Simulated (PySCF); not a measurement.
# What PBE0 and B3LYP cost for C6H13PS

C6H13PS (SMILES CC=CP(C)CSC) has 21 atoms, and is taken here as neutral and with spin multiplicity 1. An NMR calculation at the B3LYP/pcSseg-1 level (215 basis functions) finished in 38 s in PySCF, on 1 thread of an Arm Neoverse V1. Every run below took under a minute.

Neighbour distances: C–S 1.80 to 1.81 Å, C–P 1.83 to 1.87 Å, C–C 1.34 to 1.49 Å, C–H 1.10 Å. NMR calculations, run with PySCF 2.14.0 (with in-house routines). Settings: pcSseg-1 (215 functions); density fitting. Hardware for each run: 1 thread of an Arm Neoverse V1.

| Method | Mean C shielding (ppm) | Mean H shielding (ppm) | HOMO–LUMO gap (eV) | Wall time | Notes |
| --- | --- | --- | --- | --- | --- |
| B3LYP | 113.5 | 28.94 | 5.50 | 38 s |  |
| PBE0 | 120.2 | 28.72 | 6.03 | 39 s | continuum solvent, chloroform |

No cost ratio is given, since the runs differ in settings.

Times are wall-clock times, each measured once on a shared host, where other jobs can slow it. The results hold for the settings shown, and need not be converged.
